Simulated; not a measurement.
The cost of calculations on CH4BN2

CH4BN2 has 8 atoms, and is taken here as neutral and with spin multiplicity 2. A run at the CCSD(T)/def2-SVP level (76 basis functions) needed 17 s, on 1 thread of an Arm Neoverse V1. Every run below took under a minute.

Neighbour distances: C–N 1.47 Å, B–N 1.43 Å, N–H 1.01 Å, C–H 1.11 Å. Single points, run with an electronic-structure code. Settings: def2-SVP (76 functions); unrestricted. Hardware for each run: 1 thread of an Arm Neoverse V1.

Method   Energy (hartree)  Correlation energy (hartree)  Wall time  Notes
PBE      −174.46335        –                             3.0 s
r²SCAN   −174.58318        –                             6.3 s
HF       −173.60874        –                             0.95 s
B3LYP    −174.68571        –                             3.6 s
ωB97M-V  −174.60795        –                             14 s
MP2      −174.13697        −0.52823                      1.1 s      4 frozen orbitals
CCSD(T)  −174.18709        −0.57835                      17 s       4 frozen orbitals

No ratio to PBE is drawn for the higher levels, because of different settings or searches for a lower state. MP2 gives 91 % of the correlation energy of CCSD(T).

The CCSD(T) run was launched with:
    dft run input.yaml --threads 1 --pin off --max-ram 3480MiB --events-out events.jsonl --progress --plain --runs-dir runs

Times are wall-clock times, each measured once on a host shared with other jobs, which makes it rough. The times of the program are those of a development build of December 2026. Unless noted, its times include a search for a lower state from other starts. The results hold for the settings shown, and need not be converged.
